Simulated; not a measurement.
# The cost of calculations on C6H9NO

C6H9NO (SMILES C#CC1CCOC1N) has 17 atoms, and is taken here as neutral and with spin multiplicity 1. A run at the CCSD(T)/def2-SVP level (157 basis functions) took 1.9 min, on 2 threads of an Arm Neoverse V2. Every run below took under five minutes.

Neighbour distances include: C–O 1.42 to 1.44 Å, C–N 1.43 Å, C–C 1.22 to 1.56 Å, N–H 1.02 Å. Single points, run with an electronic-structure code. Each one ran with 2 threads of an Arm Neoverse V2.
- MP2 (def2-TZVPP, 374 functions; 8 frozen orbitals): 24 s; energy −363.24106 hartree, correlation energy −1.42072 hartree
- CCSD(T) (def2-SVP, 157 functions; 8 frozen orbitals): 1.9 min; energy −362.66936 hartree, correlation energy −1.25910 hartree

No cost ratio is given, since the runs differ in settings.

Another geometry was used too. Neighbour distances include: C–O 1.40 to 1.42 Å, C–N 1.46 Å, C–C 1.20 to 1.56 Å, N–H 1.01 Å. Single point, computed with an electronic-structure code. Settings: def2-SVP (157 functions); no search from other starts. r²SCAN-D4 took 4.8 s on 2 threads of an Intel Xeon at 2.7 GHz. Result: energy −363.46404 hartree, HOMO–LUMO gap 6.26 eV.

The CCSD(T)/def2-SVP run was launched with `dft run input.yaml --threads 2 --pin off --max-ram 5220MiB --events-out events.jsonl --progress --plain --runs-dir runs`.

Times are wall-clock times, each measured once on a shared host, where other jobs can slow it. The times of the program are those of a development build of December 2026. Unless noted, its times include a search for a lower state from other starts. The results hold for the settings shown, and need not be converged.
